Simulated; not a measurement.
# Ge2NH: results and run times by method

Ge2NH has 4 atoms, and is taken here as neutral and with spin multiplicity 3, which need not be its ground state. A run at the RPA@PBE/cc-pVDZ level (73 basis functions) took 19 s, on 1 thread of an Arm Neoverse V1. Every run below took under five minutes.

Neighbour distances: Ge–N 1.83 Å, N–H 1.05 Å. Single points, run with an electronic-structure code. Settings: cc-pVDZ (73 functions); unrestricted. Each one ran with 1 thread of an Arm Neoverse V1.

| Method | Energy (hartree) | Correlation energy (hartree) | Wall time | Notes |
| --- | --- | --- | --- | --- |
| PBE | −4208.55826 | – | 13 s |  |
| r²SCAN | −4209.18865 | – | 31 s |  |
| HF | −4205.65784 | – | 18 s |  |
| B3LYP | −4209.33179 | – | 15 s |  |
| PBE0 | −4208.64828 | – | 36 s |  |
| ωB97M-V | −4208.99052 | – | 71 s |  |
| B2PLYP | −4208.34827 | – | 23 s | 29 frozen orbitals |
| RPA@PBE | −4206.11308 | −0.53435 | 19 s | 29 frozen orbitals |

No ratio to PBE is drawn for the higher levels, because of searches for a lower state.

The RPA@PBE run was launched with `dft run in.yaml --threads 1 --pin off --events-out ev --progress --plain --max-ram 2393MiB`.

Each time is the wall time of a single run on a shared host, where other jobs can slow it. The times of the program are those of a development build of December 2026. Unless noted, its times include a search for a lower state from other starts. The results hold for the settings shown, and need not be converged.
